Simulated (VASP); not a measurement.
The cost of calculations on Li4CrO5

The system is a periodic cell of composition Li4CrO5. A run at the r²SCAN level (20 atoms, 5×5×4 k mesh) finished in 2.6 h in VASP, with 1 MPI rank on an AMD EPYC 7R43 (Zen 3).

Cell: 20 atoms, space group P-1, edges of 4.995, 5.116 and 7.566 Å, angles of 106.3°, 102.9° and 102.2°, 8.64 Å³ per atom. Single points with forces, stress and field gradients, run with VASP 6.6.1. Settings: a 5×5×4 k mesh; no spin polarisation.

Method  Basis                          Gap (eV)  Pressure (GPa)  Largest force (eV/Å)  Wall time  Hardware
RPBE    PAW (Cr_pv, Li_sv, O), 650 eV  1.13      1.9             0.425                 22 min     1 MPI rank, Intel Xeon Platinum 8488C (Sapphire Rapids)
r²SCAN  PAW (Cr_pv, Li_sv, O), 520 eV  1.33      –               0.615                 2.6 h      1 MPI rank, AMD EPYC 7R43 (Zen 3)

No ratio is drawn from the two times, since the runs differ in hardware and settings. The time of r²SCAN includes a first step with PBE, which took 21 min. A busy host probably lengthened the run of r²SCAN.

Each step of the r²SCAN run was launched with:
    mpirun -np 1 vasp_std > vasp.out

Each time is the wall time of a single run on a shared host, where other jobs can slow it. Gaps are read on the k mesh, which can miss the band edges. Results belong to these settings; their convergence is not shown here.
